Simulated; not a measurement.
# Timings for C2H5AlBr: HF and r²SCAN

C2H5AlBr (SMILES [CH2][CH2][AlH][Br]) has 9 atoms, and is taken here as neutral and with spin multiplicity 2. A run at the r²SCAN-D4/def2-SVP level (103 basis functions) finished in 2.4 s, on 2 threads of an Intel Xeon 6975P-C (Granite Rapids).

Neighbour distances include: Al–Br 2.26 Å, Al–C 2.08 Å, C–C 1.44 Å, Al–H 1.55 Å. Single points, computed with an electronic-structure code. Settings: unrestricted. Each run used 2 threads of an Intel Xeon 6975P-C (Granite Rapids).

| Method | Basis | Energy (hartree) | Wall time | Notes |
| --- | --- | --- | --- | --- |
| r²SCAN-D4 | def2-SVP (103 functions) | −2895.27374 | 2.4 s | no search from other starts |
| HF | STO-3G (42 functions) | −2861.42042 | 0.22 s |  |

No cost ratio is given, since the runs differ in settings.

The r²SCAN-D4/def2-SVP run was launched with `dft run input.yaml --threads 2 --pin off --max-ram 4350MiB --events-out events.jsonl --progress --plain --runs-dir runs`.

Times are wall-clock times, each measured once on a shared host, where other jobs can slow it. The times of the program are those of a development build of December 2026. Unless noted, its times include a search for a lower state from other starts. Results belong to these settings; their convergence is not shown here.
